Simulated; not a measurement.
# What r²SCAN and HSE06 cost for Al16PO22

The system is a supercell of composition Al16PO22. A run at the HSE06 level (39 atoms, 1×1×1 shifted k mesh) took 12 s, on one NVIDIA H100 GPU and 4 threads of an AMD EPYC 7R13 (Zen 3).

Cell: 39 atoms, edges of 5.139, 10.279 and 10.279 Å, angles of 55.3°, 8.78 Å³ per atom. Single points with forces, populations and analysis of states, run with an electronic-structure code. Settings: a 1×1×1 shifted k mesh; spin-polarised; symmetry off.

| Method | Basis | Gap (eV) | Largest force (eV/Å) | Net moment (μB) | Wall time | Hardware |
| --- | --- | --- | --- | --- | --- | --- |
| r²SCAN | PAW, 500 eV | 1.77 | 0.199 | 1.00 | 31 s | 4 threads, AMD EPYC 7R13 (Zen 3) |
| HSE06 | PAW, 420 eV | 2.22 | 0.262 | 1.00 | 12 s | 1 × NVIDIA H100 + 4 threads, AMD EPYC 7R13 (Zen 3) |

No ratio is drawn from the two times, since the runs differ in hardware and settings.

The HSE06 run was launched with `dft run in.yaml --threads 4 --pin off --max-ram 42750MiB --runs-dir r --events-out ev --progress --plain --backend cuda --devices 0, --max-vram 37GiB`.

Times are wall-clock times, each measured once on a shared host, where other jobs can slow it. Other jobs may have used the GPU too. The times of the program are those of a development build of December 2026. With spin, its times can include a search for a lower state. Gaps lie between the cell's highest filled and lowest empty level on the k mesh. The 1×1×1 mesh is coarse, and a denser one would cost more. Results belong to these settings; their convergence is not shown here.
